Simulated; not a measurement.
# Mg2Al: results and run times by method

Mg2Al has 3 atoms, and is taken here as neutral and with spin multiplicity 4, which need not be its ground state. A run at the CCSD(T)/def2-TZVPP level (106 basis functions) needed 8.0 s, on 4 threads of an AMD EPYC 7B13 (Zen 3), building on an earlier run. Every run below took under ten seconds.

Neighbour distances: Mg–Al 2.92 Å, Mg–Mg 2.71 Å. Single points, computed with an electronic-structure code. Settings: unrestricted; no search from other starts; started from an earlier run. Each run used 4 threads of an AMD EPYC 7B13 (Zen 3).

| Method | Basis | Energy (hartree) | Correlation energy (hartree) | Wall time | Notes |
| --- | --- | --- | --- | --- | --- |
| BLYP-D4 | def2-TZVP (101 functions) | −642.51977 | – | 1.0 s |  |
| PBE-D4 | def2-TZVP (101 functions) | −642.12922 | – | 1.0 s |  |
| r²SCAN-D4 | def2-TZVP (101 functions) | −642.42153 | – | 2.9 s |  |
| CAM-B3LYP-D4 | def2-TZVP (101 functions) | −642.48606 | – | 3.2 s |  |
| r²SCANh-D4 | def2-TZVP (101 functions) | −642.41488 | – | 4.6 s |  |
| ωB97M-V | def2-TZVP (101 functions) | −642.44483 | – | 9.5 s |  |
| MP2 | def2-TZVP (101 functions) | −641.48359 | −0.41506 | 1.6 s | 7 frozen orbitals |
| RPA@PBE | def2-TZVP (101 functions) | −641.75491 | −0.71661 | 1.6 s | 7 frozen orbitals |
| CCSD(T) | def2-TZVPP (106 functions) | −641.53657 | −0.46801 | 8.0 s | 7 frozen orbitals |

No ratio to PBE-D4/def2-TZVP is drawn for the higher levels, because of different settings or a start from an earlier run. ⟨S²⟩ of the unrestricted determinant reaches 4.02, against 3.75 for a pure spin state.

The CCSD(T)/def2-TZVPP run was launched with `dft run in.yaml --threads 4 --pin off --events-out ev --progress --plain --max-ram 3916MiB`.

Each time is the wall time of a single run on a host shared with other jobs, which makes it rough. The program was a development build of December 2026, and later builds may differ in speed. The results hold for the settings shown, and need not be converged.
